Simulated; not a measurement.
# Si2NF at 2 levels of theory: results, times and hardware

Si2NF (SMILES [N]=[Si]=[Si+]F) has 4 atoms, and is taken here with a charge of +1 and with spin multiplicity 2. A run at the r²SCAN-D4/def2-SVP level (64 basis functions) took 8.7 s, on 1 thread of an AMD EPYC (Zen 3). Every run below took under a minute.

Neighbour distances: Si–Si 2.29 Å, Si–F 1.59 Å, Si–N 1.57 Å. Single points, run with an electronic-structure code. Settings: unrestricted. Each run used 1 thread of an AMD EPYC (Zen 3).

| Method | Basis | Energy (hartree) | Wall time | Notes |
| --- | --- | --- | --- | --- |
| r²SCAN-D4 | def2-SVP (64 functions) | −732.70048 | 8.7 s | no search from other starts |
| HF | STO-3G (28 functions) | −722.69468 | 11 s |  |

No ratio is drawn from the two times, since the runs differ in settings. ⟨S²⟩ of the unrestricted determinant reaches 1.87, against 0.75 for a pure spin state. A busy host probably lengthened the run of HF/STO-3G.

The r²SCAN-D4/def2-SVP run was launched with `dft run input.yaml --threads 1 --pin off --max-ram 2610MiB --events-out events.jsonl --progress --plain --runs-dir runs`.

Each time is the wall time of a single run on a shared host, where other jobs can slow it. The times of the program are those of a development build of December 2026. Unless noted, its times include a search for a lower state from other starts. Results belong to these settings; their convergence is not shown here.
